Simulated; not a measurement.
# RbBaF3: results and run times by method

The system is a crystal of composition RbBaF3. A run at the HSE06 level (5 atoms, 4×4×4 k mesh) took 47 s, on 4 threads of an Arm Neoverse V2.

Cell: 5 atoms, space group Pm-3m, edges of 5.044 Å, angles of 90°, 25.66 Å³ per atom. Single points with forces and stress, computed with an electronic-structure code. Settings: no spin polarisation.
- PBE (plane waves to 420 eV with PAW; 6×6×6 mesh; also bands on a path): 1.7 s on 4 threads of an Arm Neoverse V2; gap 4.77 eV, pressure 0.9 GPa
- r²SCAN (plane waves to 500 eV with PAW; 4×4×4 mesh): 3.7 s on 2 threads of an Arm Neoverse V2; gap 5.44 eV, pressure 0.0 GPa
- HSE06 (plane waves to 420 eV with PAW; 4×4×4 mesh; also bands on a path and fields on a grid): 47 s on 4 threads of an Arm Neoverse V2; gap 6.57 eV, pressure 0.3 GPa

No ratio to PBE is drawn for r²SCAN or HSE06, since the runs differ in hardware or settings.

Starting cell: 5 atoms, space group Pm-3m, edges of 4.516 Å, angles of 90°, 18.42 Å³ per atom. Relaxation of cell and atoms, run with an electronic-structure code. Further output: DOS, Bader charges, populations and fields on a grid. Settings: plane waves to 500 eV with PAW; a 6×6×6 k mesh; no spin polarisation; started from an earlier run. r²SCAN took 64 s on 2 threads of an Arm Neoverse V1. Result: relaxed volume 25.66 Å³/atom, gap 5.45 eV.

The HSE06 run was launched with `dft run input.yaml --threads 4 --pin off --max-ram 4608MiB --backend cpu --events-out ev --progress --plain --runs-dir out`.

Times are wall-clock times, each measured once on a shared host, where other jobs can slow it. The program was a development build of December 2026, and later builds may differ in speed. Gaps are read on the k mesh, which can miss the band edges. The results hold for the settings shown, and need not be converged.
